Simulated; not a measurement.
# SiHSeO2F: results and run times by method

SiHSeO2F (SMILES F[SeH].O=[Si]=O) has 6 atoms, and is taken here as neutral and with spin multiplicity 1. A run at the r²SCAN-D4/def2-SVP level (97 basis functions) needed 2.6 s, on 1 thread of an Arm Neoverse V2. Every run below took under ten seconds.

Neighbour distances: Se–F 1.84 Å, Si–O 1.49 Å, Se–H 1.45 Å. No bond of normal length joins HSeF and SiO2, which come within 2.07 Å. Single points, run with an electronic-structure code. Hardware for each run: 1 thread of an Arm Neoverse V2.
- r²SCAN-D4 (def2-SVP, 97 functions; no search from other starts): 2.6 s; energy −2941.16663 hartree
- HF (STO-3G, 43 functions): 0.32 s; energy −2905.25121 hartree

No cost ratio is given, since the runs differ in settings.

The r²SCAN-D4/def2-SVP run was launched with `dft run input.yaml --threads 1 --pin off --max-ram 2610MiB --events-out events.jsonl --progress --plain --runs-dir runs`.

Times are wall-clock times, each measured once on a host shared with other jobs, which makes it rough. The times of the program are those of a development build of December 2026. Unless noted, its times include a search for a lower state from other starts. The results hold for the settings shown, and need not be converged.
